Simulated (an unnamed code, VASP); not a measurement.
# BaCd2As2: results and run times by method

The system is a crystal of composition BaCd2As2. A relaxation of cell and atoms at the r²SCAN+rVV10 level (10 atoms, 4×4×4 k mesh) finished in 4.3 h in VASP, with 1 MPI rank on an Intel Xeon.

Starting cell: 10 atoms, space group I4/mcm, edges of 7.126 Å, angles of 105.4°, 105.4° and 118°, 27.39 Å³ per atom. Relaxation of cell and atoms, computed with VASP 6.6.1. Settings: plane waves to 550 eV with PAW (As, Ba_sv, Cd); a 4×4×4 k mesh; no spin polarisation. r²SCAN+rVV10 took 4.3 h with 1 MPI rank on an Intel Xeon. Result: relaxed volume 29.22 Å³/atom, gap 0.33 eV.

The time of r²SCAN+rVV10 includes a first relaxation with PBE, which took 57 min.

Starting cell: 10 atoms, space group I4/mcm, edges of 7.210 Å, angles of 115.8°, 115.8° and 97.5°, 27.94 Å³ per atom. Relaxation of cell and atoms, computed with the unnamed code. Further output: fields on a grid. Settings: plane waves to 420 eV with PAW; a 4×4×4 k mesh; no spin polarisation; PBEsol. Result: relaxed volume 27.39 Å³/atom, gap 0.02 eV.

Each step of the r²SCAN+rVV10 run was launched with `mpirun -np 1 vasp_std > vasp.out`.

Times are wall-clock times, each measured once on a shared host, where other jobs can slow it. Gaps are read on the k mesh, which can miss the band edges. The results hold for the settings shown, and need not be converged.
